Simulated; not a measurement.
AlSI: results and run times by method

The system is a crystal of composition AlSI. A run at the r²SCAN level (6 atoms, 4×4×6 k mesh) took 35 s, on 1 thread of an Arm Neoverse V2. Every run below took under five minutes.

Starting cell: 6 atoms, space group Cc, edges of 6.320, 6.320 and 6.443 Å, angles of 115.9°, 115.9° and 90.7°, 33.57 Å³ per atom. Relaxation of cell and atoms, run with an electronic-structure code. Further output: fields on a grid. Settings: plane waves to 420 eV with PAW; a 4×4×6 k mesh; no spin polarisation. PBE took 68 s on 1 thread of an Arm Neoverse V2. Result: relaxed volume 33.90 Å³/atom, gap 3.27 eV.

Another cell: 6 atoms, space group Cc, edges of 6.331, 6.331 and 6.465 Å, angles of 115.8°, 115.8° and 90.7°, 33.90 Å³ per atom. Single point with forces and stress, run with an electronic-structure code. Settings: plane waves to 500 eV with PAW; a 4×4×6 k mesh; no spin polarisation. r²SCAN took 35 s on 1 thread of an Arm Neoverse V2. Result: gap 3.85 eV, pressure −1.1 GPa, largest force 0.214 eV/Å.

The r²SCAN run was launched with:
    dft run input.yaml --threads 1 --pin off --max-ram 2560MiB --backend cpu --events-out ev --progress --plain --runs-dir out

Each time is the wall time of a single run on a shared host, where other jobs can slow it. The program was a development build of December 2026, and later builds may differ in speed. Gaps are read on the k mesh, which can miss the band edges. Results belong to these settings; their convergence is not shown here.
